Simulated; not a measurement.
# The cost of calculations on C5HF3N2O

C5HF3N2O (SMILES N#Cc1ocnc1C(F)(F)F) has 12 atoms, and is taken here as neutral and with spin multiplicity 1. A run at the CCSD(T)/def2-SVP level (159 basis functions) took 3.2 min, on 2 threads of an Arm Neoverse V2.

Neighbour distances include: C–F 1.35 Å, C–O 1.36 to 1.38 Å, C–N 1.17 to 1.38 Å, C–C 1.39 to 1.51 Å. Single points, computed with an electronic-structure code. Each run used 2 threads of an Arm Neoverse V2.

| Method | Basis | Energy (hartree) | Correlation energy (hartree) | HOMO–LUMO gap (eV) | Dipole (D) | Wall time | Notes |
| --- | --- | --- | --- | --- | --- | --- | --- |
| PBE0 | def2-SVPD (240 functions) | −674.18173 | – | 5.97 | 3.85 | 16 s | also forces |
| MP2 | def2-TZVPP (355 functions) | −674.35194 | −2.11927 | – | – | 26 s | 11 frozen orbitals |
| CCSD(T) | def2-SVP (159 functions) | −673.18602 | −1.75944 | – | – | 3.2 min | 11 frozen orbitals |

No ratio to PBE0/def2-SVPD is drawn for MP2/def2-TZVPP or CCSD(T)/def2-SVP, since the runs differ in settings.

Another geometry was used too. Neighbour distances include: C–F 1.33 to 1.34 Å, C–O 1.33 to 1.35 Å, C–N 1.14 to 1.36 Å, C–C 1.38 to 1.49 Å. Single point, computed with an electronic-structure code. Settings: def2-SVP (159 functions); no search from other starts. r²SCAN-D4 took 4.8 s on 2 threads of an Arm Neoverse V2. Result: energy −674.51958 hartree, HOMO–LUMO gap 4.43 eV.

The CCSD(T)/def2-SVP run was launched with `dft run input.yaml --threads 2 --pin off --max-ram 5220MiB --events-out events.jsonl --progress --plain --runs-dir runs`.

Times are wall-clock times, each measured once on a host shared with other jobs, which makes it rough. The program was a development build of December 2026, and later builds may differ in speed. Unless noted, its times include a search for a lower state from other starts. Results belong to these settings; their convergence is not shown here.
